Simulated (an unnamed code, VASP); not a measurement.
# How long does r²SCAN take for FePt2?

The system is a crystal of composition FePt2. A relaxation of cell and atoms at the r²SCAN level (6 atoms, 6×6×6 k mesh) needed 48 s in the unnamed code, on 1 thread of an AMD EPYC 9R45 (Zen 5).

Starting cell: 6 atoms, space group Fd-3m, edges of 4.935 Å, angles of 60°, 14.16 Å³ per atom. Relaxation of cell and atoms, computed with the unnamed code. Further output: populations. Settings: plane waves to 500 eV with PAW; a 6×6×6 k mesh; spin-polarised. r²SCAN took 48 s on 1 thread of an AMD EPYC 9R45 (Zen 5). Result: relaxed volume 16.24 Å³/atom, no gap, net moment 6.74 μB.

Starting cell: 6 atoms, space group Fd-3m, edges of 5.200 Å, angles of 60°, 16.57 Å³ per atom. Relaxation of cell and atoms, run with VASP 6.6.1. Further output: populations. Settings: plane waves to 600 eV with PAW (Fe, Pt); a 10×10×10 k mesh; spin-polarised; PBE. Result: relaxed volume 16.49 Å³/atom, no gap, net moment 6.83 μB.

The r²SCAN run was launched with `dft run input.yaml --threads 1 --pin off --max-ram 2560MiB --backend cpu --events-out ev --progress --plain --runs-dir out`.

Each time is the wall time of a single run on a host shared with other jobs, which makes it rough. The times of the unnamed code are those of a development build of December 2026. With spin, its times can include a search for a lower state. Some runs may not have reached the lowest state. The results hold for the settings shown, and need not be converged.
